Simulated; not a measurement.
# Timings for LiIn3: PBE, HSE06 and more

The system is a crystal of composition LiIn3. A run at the HSE06 level (4 atoms, 6×6×6 k mesh) took 14 min, on 2 threads of an Intel Xeon Platinum 8259CL (Cascade Lake).

Starting cell: 4 atoms, space group Pm-3m, edges of 4.493 Å, angles of 90°, 22.67 Å³ per atom. Relaxations of cell and atoms, computed with an electronic-structure code. Settings: a 10×10×10 k mesh; no spin polarisation.

| Method | Basis | Relaxed volume (Å³/atom) | Gap (eV) | Wall time | Hardware |
| --- | --- | --- | --- | --- | --- |
| PBE | PAW, 420 eV | 24.02 | none | 31 s | 1 thread, Arm Neoverse V2 |
| r²SCAN | PAW, 500 eV | 22.88 | none | 24 s | 1 thread, AMD EPYC 9R45 (Zen 5) |

No ratio is drawn from the two times, since the runs differ in hardware and settings.

Another cell: 4 atoms, space group Pm-3m, edges of 4.580 Å, angles of 90°, 24.02 Å³ per atom. Single point with forces, stress, bands on a path, DOS, populations and fields on a grid, run with an electronic-structure code. Settings: plane waves to 420 eV with PAW; a 6×6×6 k mesh; no spin polarisation. HSE06 took 14 min on 2 threads of an Intel Xeon Platinum 8259CL (Cascade Lake). Result: no gap, pressure −0.8 GPa.

The HSE06 run was launched with `dft run input.yaml --threads 2 --pin off --max-ram 5120MiB --backend cpu --events-out ev --progress --plain --runs-dir out`.

Each time is the wall time of a single run on a host shared with other jobs, which makes it rough. The program was a development build of December 2026, and later builds may differ in speed. The results hold for the settings shown, and need not be converged.
